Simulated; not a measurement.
# KAuO12I4 at 2 levels of theory: results, times and hardware

The system is a crystal of composition KAuO12I4. A run at the r²SCAN level (18 atoms, 5×5×3 k mesh) finished in 4.9 min, on 1 thread of an Arm Neoverse V1. Every run below took under ten minutes.

Cell: 18 atoms, space group C2, edges of 7.432, 7.432 and 8.515 Å, angles of 107.5°, 107.5° and 45°, 17.47 Å³ per atom. Single points with forces, stress, populations and field gradients, computed with an electronic-structure code. Settings: a 5×5×3 k mesh; no spin polarisation. Each one ran with 1 thread of an Arm Neoverse V1.

| Method | Basis | Gap (eV) | Pressure (GPa) | Largest force (eV/Å) | Wall time |
| --- | --- | --- | --- | --- | --- |
| PBE | PAW, 420 eV | 2.17 | −0.1 | 0.273 | 2.6 min |
| r²SCAN | PAW, 500 eV | 2.51 | −4.3 | 0.974 | 4.9 min |

No cost ratio is given, since the runs differ in settings.

The r²SCAN run was launched with `dft run input.yaml --threads 1 --pin off --max-ram 2560MiB --backend cpu --events-out ev --progress --plain --runs-dir out`.

Each time is the wall time of a single run on a shared host, where other jobs can slow it. The program was a development build of December 2026, and later builds may differ in speed. Gaps are read on the k mesh, which can miss the band edges. The results hold for the settings shown, and need not be converged.
